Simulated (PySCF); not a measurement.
What PBE and MP2 cost for TaHO4

TaHO4 (SMILES [O]=[Ta-2](=[O])(=[O])[OH]) has 6 atoms, and is taken here with a charge of −2 and with spin multiplicity 1. A run at the MP2/def2-TZVP level (170 basis functions) took 4.9 min in PySCF, on 1 thread of an Intel Xeon at 2.5 GHz (Skylake/Cascade Lake). Every run below took under ten minutes.

Neighbour distances: Ta–O 1.79 to 2.17 Å, O–H 0.96 Å. Single points with forces, computed with PySCF 2.14.0. Settings: core potential. Hardware for each run: 1 thread of an Intel Xeon at 2.5 GHz (Skylake/Cascade Lake).

Method  Basis                      Energy (hartree)  Correlation energy (hartree)  HOMO–LUMO gap (eV)  Wall time  Notes
PBE     def2-SVPD (135 functions)  −358.21868        –                             2.60                2.0 min
HF      def2-TZVP (170 functions)  −356.64354        –                             11.45               2.2 min
B3LYP   def2-SVPD (135 functions)  −358.49941        –                             4.16                2.2 min
PBE0    def2-SVP (93 functions)    −358.07516        –                             5.42                76 s
MP2     def2-TZVP (170 functions)  −357.99938        −1.35584                      –                   4.9 min    4 frozen orbitals

At the same numerical settings on the same kind of machine, B3LYP/def2-SVPD took about 1.1 times as long as PBE/def2-SVPD. No ratio to PBE/def2-SVPD is drawn for PBE0/def2-SVP or MP2/def2-TZVP, since the runs differ in settings. The highest filled level lies above zero in at least one run, where the extra charge is then held only by the finite basis.

The MP2/def2-TZVP run was launched with:
    OMP_NUM_THREADS=1 python calc.py

Each time is the wall time of a single run on a shared host, where other jobs can slow it. The results hold for the settings shown, and need not be converged.
